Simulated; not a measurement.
# What PBE and r²SCAN cost for CdTeO3

The system is a crystal of composition CdTeO3. A run at the r²SCAN level (10 atoms, 6×4×4 k mesh) needed 6.1 min, on 1 thread of an Intel Xeon Platinum 8488C (Sapphire Rapids). Every run below took under ten minutes.

Cell: 10 atoms, space group P2_1, edges of 3.970, 5.507 and 7.595 Å, angles of 90°, 93.3° and 90°, 16.58 Å³ per atom. Single points with forces and stress, computed with an electronic-structure code. Settings: no spin polarisation. Each one ran with 1 thread of an Intel Xeon Platinum 8488C (Sapphire Rapids).

| Method | Basis | k mesh | Gap (eV) | Pressure (GPa) | Largest force (eV/Å) | Wall time | Notes |
| --- | --- | --- | --- | --- | --- | --- | --- |
| PBE | PAW, 420 eV | 4×4×2 | 2.96 | 0.0 | 0.009 | 9.8 s |  |
| r²SCAN | PAW, 500 eV | 6×4×4 | 3.32 | −4.4 | 0.836 | 6.1 min | also bands on a path, DOS, Bader charges and populations |

No cost ratio is given, since the runs differ in settings.

The r²SCAN run was launched with `dft run input.yaml --threads 1 --pin off --max-ram 2560MiB --backend cpu --events-out ev --progress --plain --runs-dir out`.

Each time is the wall time of a single run on a shared host, where other jobs can slow it. The program was a development build of December 2026, and later builds may differ in speed. Gaps are read on the k mesh, which can miss the band edges. The results hold for the settings shown, and need not be converged.
